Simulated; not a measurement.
What HF and r²SCAN cost for C5H5BF3N

C5H5BF3N (SMILES NC1=CB(C(F)(F)F)C=C1) has 15 atoms, and is taken here as neutral and with spin multiplicity 1. A run at the r²SCAN-D4/def2-SVP level (165 basis functions) took 9.9 s, on 2 threads of an AMD EPYC (Zen 3). Every run below took under a minute.

Neighbour distances include: C–F 1.35 to 1.36 Å, C–N 1.34 Å, C–C 1.33 to 1.50 Å, B–C 1.50 to 1.61 Å. Single points, run with an electronic-structure code. Hardware for each run: 2 threads of an AMD EPYC (Zen 3).

Method     Basis                     Energy (hartree)  HOMO–LUMO gap (eV)  Wall time  Notes
r²SCAN-D4  def2-SVP (165 functions)  −571.93927        1.94                9.9 s      no search from other starts
HF         STO-3G (55 functions)     −562.11121        –                   1.3 s

No cost ratio is given, since the runs differ in settings.

The r²SCAN-D4/def2-SVP run was launched with:
    dft run input.yaml --threads 2 --pin off --max-ram 5220MiB --events-out events.jsonl --progress --plain --runs-dir runs

Times are wall-clock times, each measured once on a shared host, where other jobs can slow it. The times of the program are those of a development build of December 2026. Unless noted, its times include a search for a lower state from other starts. Results belong to these settings; their convergence is not shown here.
